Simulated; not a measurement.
# The cost of calculations on COSi

COSi (SMILES [C]1=[Si-]O1) has 3 atoms, and is taken here with a charge of −1 and with spin multiplicity 2. A run at the CCSD(T)/def2-SVPD level (67 basis functions) took 9.6 s, on 1 thread of an Arm Neoverse V2. Every run below took under a minute.

Neighbour distances: Si–O 1.95 Å, Si–C 1.93 Å, C–O 1.29 Å. Single points, run with an electronic-structure code. Settings: unrestricted. Each run used 1 thread of an Arm Neoverse V2.

| Method | Basis | Energy (hartree) | Correlation energy (hartree) | Wall time | Notes |
| --- | --- | --- | --- | --- | --- |
| PBE0 | def2-TZVPD (120 functions) | −402.53363 | – | 6.9 s | also forces |
| MP2 | def2-TZVPPD (125 functions) | −402.07633 | −0.47401 | 21 s | 7 frozen orbitals |
| CCSD(T) | def2-SVPD (67 functions) | −401.80883 | −0.44141 | 9.6 s | 7 frozen orbitals |

No ratio to PBE0/def2-TZVPD is drawn for MP2/def2-TZVPPD or CCSD(T)/def2-SVPD, since the runs differ in settings. The highest filled level lies above zero in at least one run, where the extra charge is then held only by the finite basis. ⟨S²⟩ of the unrestricted determinant reaches 0.97, against 0.75 for a pure spin state. The T1 diagnostic reaches 0.052, so coupled cluster is less dependable here than usual.

Another geometry was used too. Neighbour distances: Si–O 1.79 Å, Si–C 1.81 Å, C–O 1.49 Å. Single point, run with an electronic-structure code. Settings: def2-SVPD (67 functions); unrestricted; no search from other starts. r²SCAN-D4 took 2.2 s on 1 thread of an Arm Neoverse V2. Result: energy −402.45740 hartree.

The highest filled level lies above zero in at least one run, where the extra charge is then held only by the finite basis.

The CCSD(T)/def2-SVPD run was launched with `dft run input.yaml --threads 1 --pin off --max-ram 2610MiB --events-out events.jsonl --progress --plain --runs-dir runs`.

Each time is the wall time of a single run on a host shared with other jobs, which makes it rough. The times of the program are those of a development build of December 2026. Unless noted, its times include a search for a lower state from other starts. The results hold for the settings shown, and need not be converged.
